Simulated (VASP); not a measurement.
# How long does r²SCAN take for Ta?

The system is a crystal of composition Ta. A run at the r²SCAN level (4 atoms, 2×2×11 k mesh) finished in 49 min in VASP, with 1 MPI rank on an Intel Xeon.

Cell: 4 atoms, space group P4/mbm, edges of 22.709, 22.709 and 2.377 Å, angles of 90°, 306.49 Å³ per atom. Single points with forces and stress, computed with VASP 6.6.1. Settings: a 2×2×11 k mesh; no spin polarisation.
- LDA (plane waves to 520 eV with PAW (Ta_pv)): 45 min with 1 MPI rank on an Intel Xeon Platinum 8259CL (Cascade Lake); no gap
- PBEsol (plane waves to 520 eV with PAW (Ta_pv)): 35 min with 1 MPI rank on an Intel Xeon Platinum 8259CL (Cascade Lake); no gap
- r²SCAN (plane waves to 550 eV with PAW (Ta_pv)): 49 min with 1 MPI rank on an Intel Xeon; no gap

No ratio to LDA is drawn for r²SCAN, since the runs differ in hardware and settings. The time of r²SCAN includes a first step with PBE, which took 17 min.

Each step of the r²SCAN run was launched with `mpirun -np 1 vasp_std > vasp.out`.

Each time is the wall time of a single run on a shared host, where other jobs can slow it. The results hold for the settings shown, and need not be converged.
